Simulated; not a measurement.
How long does r²SCAN take for CH2GeP?

CH2GeP (SMILES [CH2]=[Ge]=[P]) has 5 atoms, and is taken here as neutral and with spin multiplicity 2. A run at the r²SCAN-D4/def2-SVP level (74 basis functions) needed 2.1 s, on 1 thread of an Intel Xeon 6975P-C (Granite Rapids). Every run below took under ten seconds.

Neighbour distances: Ge–P 2.13 Å, Ge–C 1.85 Å, C–H 1.08 Å. Single points, run with an electronic-structure code. Settings: unrestricted. Hardware for each run: 1 thread of an Intel Xeon 6975P-C (Granite Rapids).

Method     Basis                    Energy (hartree)  Wall time  Notes
r²SCAN-D4  def2-SVP (74 functions)  −2457.11394       2.1 s      no search from other starts
HF         STO-3G (34 functions)    −2427.14474       0.74 s

No cost ratio is given, since the runs differ in settings. ⟨S²⟩ of the unrestricted determinant reaches 2.15, against 0.75 for a pure spin state.

The r²SCAN-D4/def2-SVP run was launched with:
    dft run input.yaml --threads 1 --pin off --max-ram 2610MiB --events-out events.jsonl --progress --plain --runs-dir runs

Each time is the wall time of a single run on a host shared with other jobs, which makes it rough. The program was a development build of December 2026, and later builds may differ in speed. Unless noted, its times include a search for a lower state from other starts. Results belong to these settings; their convergence is not shown here.
